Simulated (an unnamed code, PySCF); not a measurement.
# C2H5I at 12 levels of theory: results, times and hardware

C2H5I has 8 atoms, and is taken here with a charge of +1 and with spin multiplicity 2. A run at the CCSD(T)/def2-TZVPP level (182 basis functions) took 3.3 min in the unnamed code, on 4 threads of an Arm Neoverse V2.

Neighbour distances: C–I 2.15 Å, C–C 1.51 Å, C–H 1.09 to 1.10 Å. Single points, run with the unnamed code. Settings: unrestricted; core potential. Hardware for each run: 4 threads of an Arm Neoverse V2.

| Method | Basis | Energy (hartree) | Correlation energy (hartree) | Wall time | Notes |
| --- | --- | --- | --- | --- | --- |
| PBE-D4 | def2-TZVPP (182 functions) | −376.49357 | – | 12 s |  |
| r²SCAN-D4 | def2-TZVPP (182 functions) | −376.67994 | – | 47 s |  |
| B3LYP-D4 | def2-TZVPP (182 functions) | −376.72197 | – | 23 s |  |
| PBE0-D4 | def2-TZVPP (182 functions) | −376.53118 | – | 12 s |  |
| ωB97M-V | def2-TZVPP (182 functions) | −376.54371 | – | 29 s |  |
| B2PLYP | def2-TZVPP (182 functions) | −376.36756 | – | 20 s | 6 frozen orbitals |
| MP2 | def2-QZVPP (346 functions) | −376.03671 | −1.00620 | 75 s | 6 frozen orbitals |
| CCSD(T) | def2-TZVPP (182 functions) | −375.86793 | −0.84308 | 3.3 min | 6 frozen orbitals |

No ratio to PBE-D4/def2-TZVPP is drawn for the higher levels, because of different settings or searches for a lower state.

Another geometry was used too. Neighbour distances: C–I 2.19 Å, C–C 1.49 Å, C–H 1.10 Å. Single points, computed with PySCF 2.14.0 (with in-house routines). Settings: ma-def2-TZVP (154 functions); unrestricted; density fitting; core potential. Each run used 1 thread of an Arm Neoverse V1.

| Method | Energy (hartree) |
| --- | --- |
| BLYP-D3(BJ) | −376.52922 |
| r²SCAN-D3(BJ) | −376.68009 |
| HF | −375.02367 |
| PBE0-D3(BJ) | −376.53192 |

The CCSD(T)/def2-TZVPP run was launched with `dft run in.yaml --threads 4 --pin off --events-out ev --progress --plain --max-ram 10444MiB`.

Each time is the wall time of a single run on a host shared with other jobs, which makes it rough. The unnamed code was a development build of December 2026, and later builds may differ in speed. Unless noted, its times include a search for a lower state from other starts. The results hold for the settings shown, and need not be converged.
